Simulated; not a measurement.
Cd2S2 at 9 levels of theory: results, times and hardware

Cd2S2 has 4 atoms, and is taken here as neutral and with spin multiplicity 1. A run at the RPA@PBE/def2-TZVP level (154 basis functions) finished in 6.5 s, on 2 threads of an Arm Neoverse V1, building on an earlier run.

Neighbour distances: Cd–S 2.58 Å, S–S 2.32 Å. Single points, run with an electronic-structure code. Settings: core potential. Hardware for each run: 2 threads of an Arm Neoverse V1.

Method     Basis                        Energy (hartree)  Correlation energy (hartree)  HOMO–LUMO gap (eV)  Wall time  Notes
PBE-D4     def2-TZVP (154 functions)    −1131.64165       –                             0.44                2.7 s      no search from other starts; started from an earlier run
revPBE-D4  def2-TZVP (154 functions)    −1131.93663       –                             0.48                2.7 s      no search from other starts; started from an earlier run
r²SCAN-D4  def2-mTZVPP (120 functions)  −1132.00692       –                             –                   6.5 s
HF         def2-TZVP (154 functions)    −1128.78213       –                             4.33                3.2 s      no search from other starts; started from an earlier run
B3LYP-D4   def2-TZVP (154 functions)    −1132.10943       –                             1.64                4.0 s      no search from other starts; started from an earlier run
PBE0-D4    def2-TZVP (154 functions)    −1131.66466       –                             2.06                4.2 s      no search from other starts; started from an earlier run
ωB97M-V    def2-TZVP (154 functions)    −1131.76291       –                             4.79                14 s       no search from other starts; started from an earlier run
B2PLYP     def2-TZVP (154 functions)    −1131.41138       –                             –                   7.5 s      10 frozen orbitals; no search from other starts; started from an earlier run
RPA@PBE    def2-TZVP (154 functions)    −1130.60673       −1.89060                      –                   6.5 s      10 frozen orbitals; no search from other starts; started from an earlier run

No ratio to PBE-D4/def2-TZVP is drawn for the higher levels, because of different settings or a start from an earlier run.

The RPA@PBE/def2-TZVP run was launched with:
    dft run in.yaml --threads 2 --pin off --events-out ev --progress --plain --max-ram 4352MiB

Times are wall-clock times, each measured once on a host shared with other jobs, which makes it rough. The program was a development build of December 2026, and later builds may differ in speed. Unless noted, its times include a search for a lower state from other starts. Results belong to these settings; their convergence is not shown here.
